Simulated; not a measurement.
How long does CCSD(T) take for C3H2ClF3?

C3H2ClF3 (SMILES C=C(Cl)C(F)(F)F) has 9 atoms, and is taken here as neutral and with spin multiplicity 1. A run at the CCSD(T)/def2-SVP level (112 basis functions) needed 32 s, on 2 threads of an AMD EPYC 7R43 (Zen 3). Every run below took under a minute.

Neighbour distances: C–Cl 1.73 Å, C–F 1.34 Å, C–C 1.33 to 1.51 Å, C–H 1.09 Å. Single points, run with an electronic-structure code. Each run used 2 threads of an AMD EPYC 7R43 (Zen 3).

Method   Basis                       Energy (hartree)  Correlation energy (hartree)  Wall time  Notes
MP2      def2-TZVPP (256 functions)  −874.15978        −1.40365                      16 s       11 frozen orbitals
CCSD(T)  def2-SVP (112 functions)    −873.23254        −1.14007                      32 s       11 frozen orbitals

No cost ratio is given, since the runs differ in settings.

Another geometry was used too. Neighbour distances: C–Cl 1.72 Å, C–F 1.34 Å, C–C 1.32 to 1.51 Å, C–H 1.07 to 1.08 Å. Single point, run with an electronic-structure code. Settings: def2-SVP (112 functions); no search from other starts. r²SCAN-D4 took 3.9 s on 2 threads of an AMD EPYC 7R43 (Zen 3). Result: energy −874.55494 hartree, HOMO–LUMO gap 5.42 eV.

The CCSD(T)/def2-SVP run was launched with:
    dft run input.yaml --threads 2 --pin off --max-ram 5220MiB --events-out events.jsonl --progress --plain --runs-dir runs

Times are wall-clock times, each measured once on a host shared with other jobs, which makes it rough. The times of the program are those of a development build of December 2026. Unless noted, its times include a search for a lower state from other starts. Results belong to these settings; their convergence is not shown here.
